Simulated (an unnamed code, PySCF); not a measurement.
# How long does CCSD(T) take for C2H7BO?

C2H7BO (SMILES BCOC) has 11 atoms, and is taken here as neutral and with spin multiplicity 1. A run at the CCSD(T)/def2-TZVPP level (222 basis functions) needed 2.0 min in the unnamed code, on 2 threads of an Arm Neoverse V1.

Neighbour distances: C–O 1.40 Å, B–C 1.55 Å, C–H 1.09 to 1.11 Å, B–H 1.19 to 1.20 Å. Single points, run with the unnamed code. Each one ran with 2 threads of an Arm Neoverse V1.

| Method | Basis | Energy (hartree) | Correlation energy (hartree) | HOMO–LUMO gap (eV) | Dipole (D) | Wall time | Notes |
| --- | --- | --- | --- | --- | --- | --- | --- |
| BLYP-D4 | def2-TZVPP (222 functions) | −180.45588 | – | 3.60 | – | 2.7 s |  |
| revPBE-D4 | def2-TZVPP (222 functions) | −180.47976 | – | 3.62 | – | 2.5 s |  |
| B97M-V | def2-TZVPP (222 functions) | −180.50647 | – | 4.35 | – | 12 s |  |
| r²SCAN-D4 | def2-TZVPP (222 functions) | −180.41009 | – | 4.29 | 1.51 | 6.0 s | also forces |
| BHLYP-D4 | def2-TZVPP (222 functions) | −180.42569 | – | 8.75 | – | 3.4 s |  |
| HSE06-D4 | def2-TZVPP (222 functions) | −180.29265 | – | 5.38 | – | 3.5 s |  |
| PBE0-D4 | def2-TZVPP (222 functions) | −180.30361 | – | 6.17 | – | 3.2 s |  |
| PBE-QIDH | def2-TZVPP (222 functions) | −180.27344 | – | – | – | 6.5 s | 4 frozen orbitals |
| MP2 | def2-QZVPP (438 functions) | −180.12990 | −0.73524 | – | – | 28 s | 4 frozen orbitals |
| RPA@PBE | def2-TZVPP (222 functions) | −180.50508 | −1.16130 | – | – | 7.0 s | 4 frozen orbitals |
| CCSD(T) | def2-TZVPP (222 functions) | −180.14161 | −0.75574 | – | – | 2.0 min | 4 frozen orbitals |

With matching settings and hardware, PBE-QIDH/def2-TZVPP took about 2.4 times as long as BLYP-D4/def2-TZVPP, RPA@PBE/def2-TZVPP about 2.6 times and CCSD(T)/def2-TZVPP about 45 times. No ratio to BLYP-D4/def2-TZVPP is drawn for r²SCAN-D4/def2-TZVPP or MP2/def2-QZVPP, since the runs differ in settings.

Another geometry was used too. Neighbour distances: C–O 1.39 Å, B–C 1.55 Å, C–H 1.10 to 1.12 Å, B–H 1.21 Å. NMR calculations, run with PySCF 2.14.0 (with in-house routines). Settings: pcSseg-2 (242 functions); density fitting. Hardware for each run: 1 thread of an Arm Neoverse N1.

| Method | Mean C shielding (ppm) | Mean H shielding (ppm) | HOMO–LUMO gap (eV) |
| --- | --- | --- | --- |
| PBE | 102.7 | 26.28 | 3.60 |
| B3LYP | 105.0 | 26.70 | 5.71 |

The CCSD(T)/def2-TZVPP run was launched with `dft run in.yaml --threads 2 --pin off --events-out ev --progress --plain --max-ram 4352MiB`.

Times are wall-clock times, each measured once on a host shared with other jobs, which makes it rough. The unnamed code was a development build of December 2026, and later builds may differ in speed. Unless noted, its times include a search for a lower state from other starts. Results belong to these settings; their convergence is not shown here.
